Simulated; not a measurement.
# Timings for C6H3F3: PBE, PBE0-DH and more

C6H3F3 (SMILES Fc1cccc(F)c1F) has 12 atoms, and is taken here as neutral and with spin multiplicity 3, which need not be its ground state. A run at the PBE0-DH/cc-pVDZ level (141 basis functions) took 24 s, on 4 threads of an Arm Neoverse V2.

Neighbour distances: C–F 1.33 Å, C–C 1.38 to 1.39 Å, C–H 1.08 Å. Single points with forces, run with an electronic-structure code. Settings: unrestricted. Each run used 4 threads of an Arm Neoverse V2.

| Method | Basis | Energy (hartree) | Dipole (D) | Wall time | Notes |
| --- | --- | --- | --- | --- | --- |
| PBE-D3(BJ) | cc-pVTZ-DK (312 functions) | −529.78134 | 1.42 | 8.5 s | no search from other starts |
| PBE0-D4 | aug-cc-pVDZ (234 functions) | −529.31455 | 2.26 | 1.9 min |  |
| PBE0-DH | cc-pVDZ (141 functions) | −529.21293 | – | 24 s | 9 frozen orbitals; no search from other starts |

No ratio to PBE-D3(BJ)/cc-pVTZ-DK is drawn for PBE0-D4/aug-cc-pVDZ or PBE0-DH/cc-pVDZ, since the runs differ in settings.

The PBE0-DH/cc-pVDZ run was launched with `dft run in.yaml --threads 4 --pin off --events-out ev --progress --plain --max-ram 11315MiB`.

Each time is the wall time of a single run on a host shared with other jobs, which makes it rough. The program was a development build of December 2026, and later builds may differ in speed. Unless noted, its times include a search for a lower state from other starts. Results belong to these settings; their convergence is not shown here.
